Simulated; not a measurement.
# TaH2OCl2F3: results and run times by method

TaH2OCl2F3 has 9 atoms, and is taken here as neutral and with spin multiplicity 1. A geometry optimisation at the B3LYP-D4/def2-SVP level (134 basis functions) needed 39 s, on 4 threads of an Arm Neoverse V1. Every run below took under five minutes.

Neighbour distances at the start include: Ta–Cl 2.31 to 2.36 Å, Ta–F 1.86 to 1.88 Å, Ta–O 1.98 Å, F–H 0.93 Å. No bond of normal length joins TaHOCl2F2 and HF, which come within 2.21 Å. Geometry optimisation, computed with an electronic-structure code. Settings: def2-SVP (134 functions); core potential. B3LYP-D4 took 39 s on 4 threads of an Arm Neoverse V1. Result: energy −1353.17667 hartree, dipole 2.95 D.

Neighbour distances at the start include: Ta–Cl 2.30 to 2.32 Å, Ta–F 1.85 to 1.88 Å, Ta–O 1.97 Å, F–H 0.91 Å. No bond of normal length joins TaHOCl2F2 and HF, which come within 2.21 Å. Geometry optimisation, run with an electronic-structure code. Settings: def2-SVP (134 functions); core potential. HF took 99 s on 2 threads of an Arm Neoverse V1. Result: energy −1349.44910 hartree, dipole 4.16 D.

The B3LYP-D4 run was launched with `dft run input.yaml --threads 4 --pin off --max-ram 5120MiB --backend cpu --events-out ev --progress --plain --runs-dir out`.

Each time is the wall time of a single run on a shared host, where other jobs can slow it. The times of the program are those of a development build of December 2026. Unless noted, its times include a search for a lower state from other starts. The results hold for the settings shown, and need not be converged.
